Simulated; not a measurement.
# The cost of calculations on C3H5BrGeN2

C3H5BrGeN2 (SMILES [GeH3][c]1nc[nH]c1Br) has 12 atoms, and is taken here as neutral and with spin multiplicity 1. A run at the r²SCAN-D4/def2-SVP level (159 basis functions) finished in 6.6 s, on 2 threads of an Intel Xeon at 2.5 GHz (Skylake/Cascade Lake).

Neighbour distances include: C–Br 1.87 Å, Ge–C 1.93 Å, C–N 1.30 to 1.37 Å, C–C 1.37 Å. Single points, run with an electronic-structure code. Each one ran with 2 threads of an Intel Xeon at 2.5 GHz (Skylake/Cascade Lake).

| Method | Basis | Energy (hartree) | HOMO–LUMO gap (eV) | Wall time | Notes |
| --- | --- | --- | --- | --- | --- |
| r²SCAN-D4 | def2-SVP (159 functions) | −4877.09487 | 5.20 | 6.6 s | no search from other starts |
| HF | STO-3G (66 functions) | −4819.03317 | – | 1.7 s |  |

No cost ratio is given, since the runs differ in settings.

The r²SCAN-D4/def2-SVP run was launched with `dft run input.yaml --threads 2 --pin off --max-ram 5220MiB --events-out events.jsonl --progress --plain --runs-dir runs`.

Each time is the wall time of a single run on a shared host, where other jobs can slow it. The program was a development build of December 2026, and later builds may differ in speed. Unless noted, its times include a search for a lower state from other starts. The results hold for the settings shown, and need not be converged.
